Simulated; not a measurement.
# What PBEsol and HSE06 cost for Li63GeO32

The system is a supercell of composition Li63GeO32 with a charge of +2 per cell. A run at the HSE06 level (96 atoms, 1×1×1 shifted k mesh) finished in 23 s, on one NVIDIA GB200 GPU and 8 threads of an Arm Neoverse V2.

Cell: 96 atoms, edges of 9.160 Å, angles of 90°, 8.01 Å³ per atom. Single point with forces, populations and analysis of states, computed with an electronic-structure code. Settings: plane waves to 420 eV with PAW; a 1×1×1 shifted k mesh; spin-polarised; symmetry off. HSE06 took 23 s on one NVIDIA GB200 GPU and 8 threads of an Arm Neoverse V2. Result: gap 1.73 eV, largest force 0.279 eV/Å, net moment 1.00 μB.

Starting cell: 96 atoms, edges of 9.160 Å, angles of 90°, 8.01 Å³ per atom. Its atoms' positions may differ from those above. Relaxation of the atoms, computed with an electronic-structure code. Further output: populations. Settings: plane waves to 420 eV with PAW; a 1×1×1 shifted k mesh; spin-polarised; symmetry off. PBEsol took 5.8 s on one NVIDIA GB200 GPU and 8 threads of an Arm Neoverse V2. Result: gap 0.50 eV, net moment 1.00 μB.

The HSE06 run was launched with `dft run in.yaml --threads 8 --pin off --max-ram 118750MiB --runs-dir r --events-out ev --progress --plain --backend cuda --devices 0, --max-vram 170GiB`.

Times are wall-clock times, each measured once on a shared host, where other jobs can slow it. Other jobs may have used the GPU too. The program was a development build of December 2026, and later builds may differ in speed. With spin, its times can include a search for a lower state. Gaps lie between the cell's highest filled and lowest empty level on the k mesh. The results hold for the settings shown, and need not be converged.
